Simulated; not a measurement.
# What LDA and r²SCAN cost for CuF2

The system is a crystal of composition CuF2. A run at the r²SCAN+U level (3 atoms, 7×7×4 k mesh) finished in 8.4 s, on 2 threads of an Arm Neoverse V1.

Cell: 3 atoms, space group P-3m1, edges of 2.937, 2.937 and 4.737 Å, angles of 90°, 90° and 120°, 11.79 Å³ per atom. Single points with forces and stress, computed with an electronic-structure code. Settings: no spin polarisation.

| Method | Basis | k mesh | Gap (eV) | Pressure (GPa) | Largest force (eV/Å) | Wall time | Hardware | Notes |
| --- | --- | --- | --- | --- | --- | --- | --- | --- |
| LDA | PAW, 420 eV | 10×10×6 | none | −9.5 | 1.469 | 3.0 s | 2 threads, AMD EPYC 7R43 (Zen 3) | also DOS |
| PBEsol+U | PAW, 420 eV | 7×7×4 | none | −3.3 | 1.007 | 2.6 s | 2 threads, Arm Neoverse V1 | U = 4 eV on Cu |
| r²SCAN+U | PAW, 500 eV | 7×7×4 | none | −3.2 | 0.983 | 8.4 s | 2 threads, Arm Neoverse V1 | U = 6 eV on Cu |

No ratio to LDA is drawn for r²SCAN+U, since the runs differ in hardware and settings. The forces show that the atoms are well away from equilibrium.

The r²SCAN+U run was launched with `dft run input.yaml --threads 2 --pin off --max-ram 5632MiB --backend cpu --events-out ev --progress --plain --runs-dir out`.

Times are wall-clock times, each measured once on a shared host, where other jobs can slow it. The program was a development build of December 2026, and later builds may differ in speed. Results belong to these settings; their convergence is not shown here.
